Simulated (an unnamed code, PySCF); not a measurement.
# How long does CCSD(T) take for SnO?

SnO has 2 atoms, and is taken here with a charge of +1 and with spin multiplicity 2. A run at the CCSD(T)/def2-QZVPP level (139 basis functions) finished in 6.5 s in the unnamed code, on one NVIDIA H100 GPU and 2 threads of an AMD EPYC 7R13 (Zen 3).

Neighbour distances: Sn–O 1.80 Å. Single points, run with PySCF 2.14.0. Settings: STO-6G (32 functions); unrestricted. Each one ran with 1 thread of an Arm Neoverse V1.

| Method | Energy (hartree) | Correlation energy (hartree) | Notes |
| --- | --- | --- | --- |
| PBE | −6070.44891 | – |  |
| SVWN5 | −6064.72067 | – |  |
| r²SCAN | −6071.26262 | – |  |
| B3LYP | −6071.08145 | – |  |
| M06-2X | −6071.25940 | – |  |
| PBE0 | −6070.72383 | – |  |
| B2PLYP | −6070.49555 | – | 19 frozen orbitals |
| MP2 | −6068.69639 | −0.07234 | 19 frozen orbitals |
| CISD | −6068.72570 | −0.10165 | 19 frozen orbitals |
| CCSD(T) | −6068.75161 | −0.12757 | 19 frozen orbitals |

MP2 gives 57 % of the correlation energy of CCSD(T). The T1 diagnostic reaches 0.089, so coupled cluster is less dependable here than usual.

Another geometry was used too. Neighbour distances: Sn–O 1.82 Å. Single points, run with the unnamed code. Settings: unrestricted; core potential.

| Method | Basis | Energy (hartree) | Correlation energy (hartree) | Wall time | Hardware | Notes |
| --- | --- | --- | --- | --- | --- | --- |
| PBE-D4 | def2-TZVPP (81 functions) | −289.12156 | – | 2.0 s | 2 threads, AMD EPYC 7R13 (Zen 3) |  |
| r²SCAN-D4 | def2-TZVPP (81 functions) | −289.23467 | – | 7.5 s | 2 threads, AMD EPYC 7R13 (Zen 3) |  |
| PBE0-D4 | def2-TZVPP (81 functions) | −289.11613 | – | 5.5 s | 2 threads, AMD EPYC 7R13 (Zen 3) |  |
| B2PLYP | def2-TZVPP (81 functions) | −288.93825 | – | 7.0 s | 2 threads, AMD EPYC 7R13 (Zen 3) | 5 frozen orbitals |
| CCSD(T) | def2-TZVPP (81 functions) | −288.41772 | −0.47534 | 11 s | 2 threads, AMD EPYC 7R13 (Zen 3) | 5 frozen orbitals |
| CCSD(T) | def2-QZVPP (139 functions) | −288.62528 | −0.67730 | 6.5 s | 1 × NVIDIA H100 + 2 threads, AMD EPYC 7R13 (Zen 3) | 5 frozen orbitals |

No ratio to PBE-D4/def2-TZVPP is drawn for the higher levels, because of different hardware or settings or searches for a lower state.

The CCSD(T)/def2-QZVPP run was launched with `dft run in.yaml --threads 2 --pin off --events-out ev --progress --plain --max-ram 32768MiB --backend cuda --devices 0, --max-vram 18GiB`.

Each time is the wall time of a single run on a host shared with other jobs, which makes it rough. Other jobs may have used the GPU too. The unnamed code was a development build of December 2026, and later builds may differ in speed. Unless noted, its times include a search for a lower state from other starts. The results hold for the settings shown, and need not be converged.
